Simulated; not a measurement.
# What HF and r²SCAN cost for C3H3BF2O

C3H3BF2O (SMILES FB(F)C1C=CO1) has 10 atoms, and is taken here as neutral and with spin multiplicity 1. A run at the r²SCAN-D4/def2-SVP level (113 basis functions) took 2.5 s, on 2 threads of an Intel Xeon at 2.7 GHz. Every run below took under ten seconds.

Neighbour distances include: C–O 1.37 to 1.45 Å, B–F 1.31 to 1.32 Å, C–C 1.34 to 1.52 Å, B–C 1.58 Å. Single points, run with an electronic-structure code. Hardware for each run: 2 threads of an Intel Xeon at 2.7 GHz.
- r²SCAN-D4 (def2-SVP, 113 functions; no search from other starts): 2.5 s; energy −415.41128 hartree
- HF (STO-3G, 38 functions): 0.41 s; energy −408.29978 hartree

No ratio is drawn from the two times, since the runs differ in settings.

The r²SCAN-D4/def2-SVP run was launched with `dft run input.yaml --threads 2 --pin off --max-ram 4350MiB --events-out events.jsonl --progress --plain --runs-dir runs`.

Each time is the wall time of a single run on a host shared with other jobs, which makes it rough. The program was a development build of December 2026, and later builds may differ in speed. Unless noted, its times include a search for a lower state from other starts. The results hold for the settings shown, and need not be converged.
